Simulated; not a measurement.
# Ag2H2O2 at 9 levels of theory: results, times and hardware

Ag2H2O2 has 6 atoms, and is taken here as neutral and with spin multiplicity 1. A run at the CCSD(T)/def2-TZVP level (154 basis functions) finished in 81 s, on 4 threads of an Arm Neoverse V1, building on an earlier run. Every run below took under five minutes.

Neighbour distances: Ag–Ag 2.80 Å, Ag–O 2.24 Å, O–H 0.98 Å. Single points, computed with an electronic-structure code. Settings: def2-TZVP (154 functions); no search from other starts; core potential; started from an earlier run. Hardware for each run: 4 threads of an Arm Neoverse V1.

| Method | Energy (hartree) | Correlation energy (hartree) | HOMO–LUMO gap (eV) | Dipole (D) | Wall time | Notes |
| --- | --- | --- | --- | --- | --- | --- |
| LDA | −444.11250 | – | 1.74 | – | 0.80 s |  |
| PBE-D4 | −445.57887 | – | 1.75 | – | 1.2 s |  |
| B97M-V | −445.63633 | – | 2.00 | – | 6.5 s |  |
| r²SCAN-D4 | −445.73088 | – | 2.14 | 2.36 | 3.4 s | also forces |
| PBE0-D4 | −445.53028 | – | 3.99 | – | 1.7 s |  |
| r²SCAN0-D4 | −445.62085 | – | 4.29 | – | 3.4 s |  |
| ωB97M-V | −445.52931 | – | 7.98 | – | 7.0 s |  |
| RPA@PBE | −445.10554 | −2.01329 | – | – | 3.3 s | 2 frozen orbitals |
| CCSD(T) | −444.62776 | −1.44498 | – | – | 81 s | 2 frozen orbitals |

No ratio to PBE-D4 is drawn for the higher levels, because of different settings or a start from an earlier run.

The CCSD(T) run was launched with `dft run in.yaml --threads 4 --pin off --events-out ev --progress --plain --max-ram 3916MiB`.

Each time is the wall time of a single run on a host shared with other jobs, which makes it rough. The times of the program are those of a development build of December 2026. The results hold for the settings shown, and need not be converged.
